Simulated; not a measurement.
# What r²SCAN and CCSD(T) cost for CH8GaSbSi

CH8GaSbSi (SMILES [CH3][SbH][SiH2][GaH2]) has 12 atoms, and is taken here as neutral and with spin multiplicity 1. A run at the CCSD(T)/def2-SVP level (130 basis functions) took 24 s, on 2 threads of an Intel Xeon Platinum 8259CL (Cascade Lake).

Neighbour distances include: Si–Sb 2.67 Å, C–Sb 2.23 Å, Ga–Si 2.39 Å, Sb–H 1.79 Å. Single points, run with an electronic-structure code. Settings: core potential. Each one ran with 2 threads of an Intel Xeon Platinum 8259CL (Cascade Lake).
- MP2 (def2-TZVPP, 283 functions; 19 frozen orbitals): 13 s; energy −2494.87171 hartree, correlation energy −0.90521 hartree
- CCSD(T) (def2-SVP, 130 functions; 19 frozen orbitals): 24 s; energy −2494.23070 hartree, correlation energy −0.66866 hartree

No cost ratio is given, since the runs differ in settings.

Another geometry was used too. Neighbour distances include: Si–Sb 2.59 Å, C–Sb 2.17 Å, Ga–Si 2.40 Å, Sb–H 1.70 Å. Single point, run with an electronic-structure code. Settings: def2-SVP (130 functions); no search from other starts; core potential. r²SCAN-D4 took 2.7 s on 2 threads of an Intel Xeon Platinum 8259CL (Cascade Lake). Result: energy −2497.15124 hartree.

The CCSD(T)/def2-SVP run was launched with `dft run input.yaml --threads 2 --pin off --max-ram 4350MiB --events-out events.jsonl --progress --plain --runs-dir runs`.

Each time is the wall time of a single run on a host shared with other jobs, which makes it rough. The program was a development build of December 2026, and later builds may differ in speed. Unless noted, its times include a search for a lower state from other starts. Results belong to these settings; their convergence is not shown here.
